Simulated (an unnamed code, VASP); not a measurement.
What PBE and HSE06 cost for ZnIBr

The system is a slab of composition ZnIBr. A run at the HSE06 level (3 atoms, 6×6×1 k mesh) needed 2.2 min in the unnamed code, on 4 threads of an Intel Xeon 6975P-C (Granite Rapids).

Cell: 3 atoms, edges of 3.930, 3.930 and 29.753 Å, angles of 90°, 90° and 120°. Single points with forces, stress and bands on a path, run with the unnamed code. Settings: no spin polarisation. Each one ran with 4 threads of an Intel Xeon 6975P-C (Granite Rapids).

Method  Basis        k mesh   Gap (eV)  Largest force (eV/Å)  Wall time  Notes
PBE     PAW, 420 eV  12×12×1  2.19      0.147                 5.5 s
r²SCAN  PAW, 500 eV  12×12×1  2.64      0.004                 10 s       also fields on a grid
HF      PAW, 420 eV  6×6×1    9.37      0.569                 3.2 min
HSE06   PAW, 420 eV  6×6×1    3.22      0.017                 2.2 min
PBE0    PAW, 420 eV  6×6×1    3.91      0.015                 2.1 min

At the same numerical settings on the same kind of machine, PBE0 took about 0.67 times as long as HF. A ratio under one can come from fewer iterations or a quieter host.

The cell is the same as above. Single points with forces and stress, run with VASP 6.6.1. Settings: no spin polarisation. Each one ran with 1 MPI rank on an Intel Xeon.

Method  Basis                    k mesh   Gap (eV)  Largest force (eV/Å)
PBE     PAW (Br, I, Zn), 400 eV  12×12×1  2.18      0.160
r²SCAN  PAW (Br, I, Zn), 440 eV  12×12×1  2.63      0.021
HSE06   PAW (Br, I, Zn), 400 eV  6×6×1    3.21      0.010

The starting cell is the same as above. Relaxation of the atoms and part of the cell, computed with the unnamed code. Settings: plane waves to 420 eV with PAW; a 6×6×1 k mesh; no spin polarisation. HSE06 took 6.3 min on 4 threads of an Intel Xeon 6975P-C (Granite Rapids). Result: gap 3.22 eV.

Another structure of this composition, at the start: 3 atoms, edges of 3.964, 3.964 and 29.753 Å, angles of 90°, 90° and 120°. Relaxations of the atoms and part of the cell, run with the unnamed code. Settings: a 6×6×1 k mesh; no spin polarisation. Each run used 4 threads of an Intel Xeon 6975P-C (Granite Rapids).

Method  Basis        Gap (eV)  Wall time  Notes
LDA     PAW, 420 eV  1.97      7.6 s
r²SCAN  PAW, 500 eV  2.63      25 s       also fields on a grid

No cost ratio is given, since the runs differ in settings.

The HSE06 (unnamed code, single point) run was launched with:
    dft run input.yaml --threads 4 --pin off --max-ram 5529MiB --backend cpu --events-out ev --progress --plain --runs-dir out

Times are wall-clock times, each measured once on a shared host, where other jobs can slow it. The times of the unnamed code are those of a development build of December 2026. Gaps lie between the cell's highest filled and lowest empty level on the k mesh. The results hold for the settings shown, and need not be converged.
